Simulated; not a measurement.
# What PBE0 and CCSD(T) cost for SnH3O3Cl

SnH3O3Cl (SMILES [OH][Sn]([OH])([OH])[Cl]) has 8 atoms, and is taken here as neutral and with spin multiplicity 3, which need not be its ground state. A run at the CCSD(T)/def2-SVP level (101 basis functions) took 69 s, on 2 threads of an Arm Neoverse V2. Every run below took under five minutes.

Neighbour distances: Sn–Cl 2.42 Å, Sn–O 1.99 to 2.20 Å, O–H 0.97 Å. Single points, run with an electronic-structure code. Settings: unrestricted; core potential. Each run used 2 threads of an Arm Neoverse V2.

| Method | Basis | Energy (hartree) | Correlation energy (hartree) | Wall time | Notes |
| --- | --- | --- | --- | --- | --- |
| MP2 | def2-TZVPP (227 functions) | −900.49303 | −1.20390 | 33 s | 12 frozen orbitals |
| CCSD(T) | def2-SVP (101 functions) | −899.66650 | −0.84333 | 69 s | 12 frozen orbitals |

No ratio is drawn from the two times, since the runs differ in settings.

Another geometry was used too. Neighbour distances: Sn–Cl 2.34 Å, Sn–O 1.96 Å, O–H 0.97 Å. Single point, run with an electronic-structure code. Settings: def2-TZVPD (249 functions); unrestricted; core potential. PBE0 took 1.9 min on 2 threads of an Arm Neoverse V2. Result: energy −901.62695 hartree.

The CCSD(T)/def2-SVP run was launched with `dft run input.yaml --threads 2 --pin off --max-ram 5220MiB --events-out events.jsonl --progress --plain --runs-dir runs`.

Times are wall-clock times, each measured once on a shared host, where other jobs can slow it. The program was a development build of December 2026, and later builds may differ in speed. Unless noted, its times include a search for a lower state from other starts. Results belong to these settings; their convergence is not shown here.
